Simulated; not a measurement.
# Al2Sb2: results and run times by method

Al2Sb2 has 4 atoms, and is taken here with a charge of +1 and with spin multiplicity 2. A run at the PBE0-D4/def2-TZVP level (174 basis functions) needed 7.5 s, on 4 threads of an Arm Neoverse V1.

Neighbour distances: Sb–Sb 2.67 Å, Al–Sb 2.86 Å. Single points, run with an electronic-structure code. Settings: def2-TZVP (174 functions); unrestricted; no search from other starts; core potential. Each run used 4 threads of an Arm Neoverse V1.

| Method | Energy (hartree) | Wall time | Notes |
| --- | --- | --- | --- |
| PBE-D4 | −964.92683 | 2.9 s | started from an earlier run |
| r²SCAN-D4 | −965.31325 | 20 s | started from an earlier run |
| PBE0-D4 | −964.97665 | 7.5 s |  |

No ratio to PBE-D4 is drawn for r²SCAN-D4 or PBE0-D4, because of different settings or a start from an earlier run.

The PBE0-D4 run was launched with `dft run in.yaml --threads 4 --pin off --events-out ev --progress --plain --max-ram 4787MiB`.

Each time is the wall time of a single run on a shared host, where other jobs can slow it. The times of the program are those of a development build of December 2026. The results hold for the settings shown, and need not be converged.
